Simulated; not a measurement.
# C4H5PS: results and run times by method

C4H5PS (SMILES Cc1pccs1) has 11 atoms, and is taken here as neutral and with spin multiplicity 1. A run at the CCSD(T)/def2-SVP level (117 basis functions) finished in 16 s, on 2 threads of an Intel Xeon at 2.7 GHz. Every run below took under a minute.

Neighbour distances: C–S 1.73 Å, C–P 1.74 to 1.78 Å, C–C 1.38 to 1.50 Å, C–H 1.10 to 1.11 Å. Single points, run with an electronic-structure code. Hardware for each run: 2 threads of an Intel Xeon at 2.7 GHz.

| Method | Basis | Energy (hartree) | Correlation energy (hartree) | Wall time | Notes |
| --- | --- | --- | --- | --- | --- |
| MP2 | def2-TZVPP (278 functions) | −893.68168 | −0.97885 | 14 s | 14 frozen orbitals |
| CCSD(T) | def2-SVP (117 functions) | −893.14681 | −0.87332 | 16 s | 14 frozen orbitals |

No ratio is drawn from the two times, since the runs differ in settings.

Another geometry was used too. Neighbour distances: C–S 1.71 to 1.73 Å, C–P 1.71 to 1.77 Å, C–C 1.35 to 1.49 Å, C–H 1.08 to 1.09 Å. Single point, run with an electronic-structure code. Settings: def2-SVP (117 functions); no search from other starts. r²SCAN-D4 took 2.4 s on 2 threads of an Intel Xeon at 2.7 GHz. Result: energy −894.48171 hartree.

The CCSD(T)/def2-SVP run was launched with `dft run input.yaml --threads 2 --pin off --max-ram 4350MiB --events-out events.jsonl --progress --plain --runs-dir runs`.

Times are wall-clock times, each measured once on a host shared with other jobs, which makes it rough. The program was a development build of December 2026, and later builds may differ in speed. Unless noted, its times include a search for a lower state from other starts. Results belong to these settings; their convergence is not shown here.
